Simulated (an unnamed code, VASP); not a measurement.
# The cost of calculations on MgGeAs2

The system is a crystal of composition MgGeAs2. A relaxation of cell and atoms at the r²SCAN+rVV10 level (4 atoms, 6×6×4 k mesh) finished in 12 min in VASP, with 1 MPI rank on an AMD EPYC (Zen 4).

Starting cell: 4 atoms, space group P4/mmm, edges of 3.819, 3.819 and 5.371 Å, angles of 90°, 19.58 Å³ per atom. Relaxation of cell and atoms, run with VASP 6.6.1. Settings: plane waves to 660 eV with PAW (As, Ge_d, Mg); a 6×6×4 k mesh; no spin polarisation. r²SCAN+rVV10 took 12 min with 1 MPI rank on an AMD EPYC (Zen 4). Result: relaxed volume 19.62 Å³/atom, no gap.

The time of r²SCAN+rVV10 includes a first relaxation with PBE, which took 3.4 min.

Starting cell: 4 atoms, space group P4/mmm, edges of 4.197, 4.197 and 5.598 Å, angles of 90°, 24.65 Å³ per atom. Relaxation of cell and atoms, computed with the unnamed code. Further output: fields on a grid. Settings: plane waves to 420 eV with PAW; a 6×6×4 k mesh; no spin polarisation; PBEsol. Result: relaxed volume 19.58 Å³/atom, no gap.

Each step of the r²SCAN+rVV10 run was launched with `mpirun -np 1 vasp_std > vasp.out`.

Times are wall-clock times, each measured once on a shared host, where other jobs can slow it. Results belong to these settings; their convergence is not shown here.
